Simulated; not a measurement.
# The cost of calculations on C3H7NS

C3H7NS (SMILES C=CSCN) has 12 atoms, and is taken here as neutral and with spin multiplicity 1. A run at the CCSD(T)/def2-TZVPP level (264 basis functions) finished in 2.8 min, on 4 threads of an Arm Neoverse V2.

Neighbour distances include: C–S 1.74 to 1.84 Å, C–N 1.43 Å, C–C 1.33 Å, N–H 1.01 Å. Single points, run with an electronic-structure code. Hardware for each run: 4 threads of an Arm Neoverse V2.

| Method | Basis | Energy (hartree) | Correlation energy (hartree) | HOMO–LUMO gap (eV) | Dipole (D) | Wall time | Notes |
| --- | --- | --- | --- | --- | --- | --- | --- |
| LDA | def2-TZVPP (264 functions) | −568.59331 | – | 4.01 | – | 1.1 s |  |
| BLYP-D4 | def2-TZVPP (264 functions) | −571.46370 | – | 4.08 | – | 1.8 s |  |
| B97M-V | def2-TZVPP (264 functions) | −571.41576 | – | 4.60 | – | 8.0 s |  |
| r²SCAN-D4 | def2-TZVPP (264 functions) | −571.39472 | – | 4.50 | 0.69 | 4.3 s | also forces |
| HF | STO-3G (36 functions) | −563.14448 | – | – | 0.20 | 0.10 s | density fitting; also forces |
| HSE06-D4 | def2-TZVPP (264 functions) | −571.16601 | – | 5.36 | – | 2.9 s |  |
| LC-ωPBE | def2-TZVPP (264 functions) | −571.29494 | – | 11.00 | – | 2.4 s |  |
| PBE0-D4 | def2-TZVPP (264 functions) | −571.18382 | – | 6.14 | – | 2.5 s |  |
| PBE-QIDH | def2-TZVPP (264 functions) | −571.06296 | – | – | – | 5.5 s | 9 frozen orbitals |
| MP2 | def2-QZVPP (508 functions) | −570.67535 | −0.95238 | – | – | 22 s | 9 frozen orbitals |
| RPA@PBE | def2-TZVPP (264 functions) | −571.11565 | −1.46697 | – | – | 4.7 s | 9 frozen orbitals |
| CCSD(T) | def2-TZVPP (264 functions) | −570.68223 | −0.97874 | – | – | 2.8 min | 9 frozen orbitals |

At the same numerical settings on the same kind of machine, PBE-QIDH/def2-TZVPP took about 4.8 times as long as LDA/def2-TZVPP, RPA@PBE/def2-TZVPP about 4.1 times and CCSD(T)/def2-TZVPP about 150 times. No ratio to LDA/def2-TZVPP is drawn for r²SCAN-D4/def2-TZVPP or MP2/def2-QZVPP, since the runs differ in settings.

The CCSD(T)/def2-TZVPP run was launched with `dft run in.yaml --threads 4 --pin off --events-out ev --progress --plain --max-ram 10444MiB`.

Each time is the wall time of a single run on a shared host, where other jobs can slow it. The times of the program are those of a development build of December 2026. Unless noted, its times include a search for a lower state from other starts. The results hold for the settings shown, and need not be converged.
